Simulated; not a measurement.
C5H3FN2 at 3 levels of theory: results, times and hardware

C5H3FN2 (SMILES C#Cc1cc(F)n[nH]1) has 11 atoms, and is taken here as neutral and with spin multiplicity 1. A run at the CCSD(T)/def2-SVP level (127 basis functions) finished in 28 s, on 2 threads of an Arm Neoverse V2. Every run below took under a minute.

Neighbour distances include: C–F 1.32 Å, N–N 1.34 Å, C–N 1.32 to 1.37 Å, C–C 1.22 to 1.41 Å. Single points, run with an electronic-structure code. Each one ran with 2 threads of an Arm Neoverse V2.

Method   Basis                       Energy (hartree)  Correlation energy (hartree)  Wall time  Notes
MP2      def2-TZVPP (290 functions)  −400.88580        −1.41311                      9.6 s      8 frozen orbitals
CCSD(T)  def2-SVP (127 functions)    −400.22267        −1.21392                      28 s       8 frozen orbitals

No cost ratio is given, since the runs differ in settings.

Another geometry was used too. Neighbour distances include: C–F 1.33 Å, N–N 1.33 Å, C–N 1.32 to 1.36 Å, C–C 1.20 to 1.40 Å. Single point, run with an electronic-structure code. Settings: def2-SVP (127 functions); no search from other starts. r²SCAN-D4 took 1.9 s on 2 threads of an Arm Neoverse V2. Result: energy −401.07556 hartree, HOMO–LUMO gap 4.57 eV.

The CCSD(T)/def2-SVP run was launched with:
    dft run input.yaml --threads 2 --pin off --max-ram 5220MiB --events-out events.jsonl --progress --plain --runs-dir runs

Each time is the wall time of a single run on a host shared with other jobs, which makes it rough. The times of the program are those of a development build of December 2026. Unless noted, its times include a search for a lower state from other starts. The results hold for the settings shown, and need not be converged.
